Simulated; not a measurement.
# What PBE and CCSD(T) cost for Li5

Li5 has 5 atoms, and is taken here with a charge of −1 and with spin multiplicity 1. A run at the CCSD(T)/def2-TZVPPD level (110 basis functions) finished in 3.4 s, on 4 threads of an Arm Neoverse V1, building on an earlier run. Every run below took under ten seconds.

Neighbour distances: Li–Li 2.83 to 2.84 Å. Single points, computed with an electronic-structure code. Settings: no search from other starts; started from an earlier run. Each run used 4 threads of an Arm Neoverse V1.

| Method | Basis | Energy (hartree) | Correlation energy (hartree) | HOMO–LUMO gap (eV) | Wall time | Notes |
| --- | --- | --- | --- | --- | --- | --- |
| PBE | def2-TZVPD (85 functions) | −37.47212 | – | 0.53 | 0.55 s |  |
| r²SCAN | def2-TZVPD (85 functions) | −37.55032 | – | 0.62 | 1.4 s | also forces |
| HF | def2-TZVPD (85 functions) | −37.20571 | – | 3.65 | 0.15 s |  |
| B3LYP | def2-TZVPD (85 functions) | −37.61098 | – | 1.24 | 0.60 s |  |
| CAM-B3LYP | def2-TZVPD (85 functions) | −37.49767 | – | 2.70 | 0.65 s |  |
| HSE06 | def2-TZVPD (85 functions) | −37.48570 | – | 0.77 | 0.65 s |  |
| MP2 | def2-TZVPD (85 functions) | −37.43215 | −0.22644 | – | 0.25 s | no frozen orbitals |
| RPA@PBE | def2-TZVPD (85 functions) | −37.69353 | −0.50253 | – | 1.1 s | no frozen orbitals |
| CCSD(T) | def2-TZVPPD (110 functions) | −37.50324 | −0.29614 | – | 3.4 s | no frozen orbitals |

No ratio to PBE/def2-TZVPD is drawn for the higher levels, because of different settings or a start from an earlier run. The highest filled level lies above zero in at least one run, where the extra charge is then held only by the finite basis.

The CCSD(T)/def2-TZVPPD run was launched with `dft run in.yaml --threads 4 --pin off --events-out ev --progress --plain --max-ram 3916MiB`.

Times are wall-clock times, each measured once on a shared host, where other jobs can slow it. The program was a development build of December 2026, and later builds may differ in speed. Results belong to these settings; their convergence is not shown here.
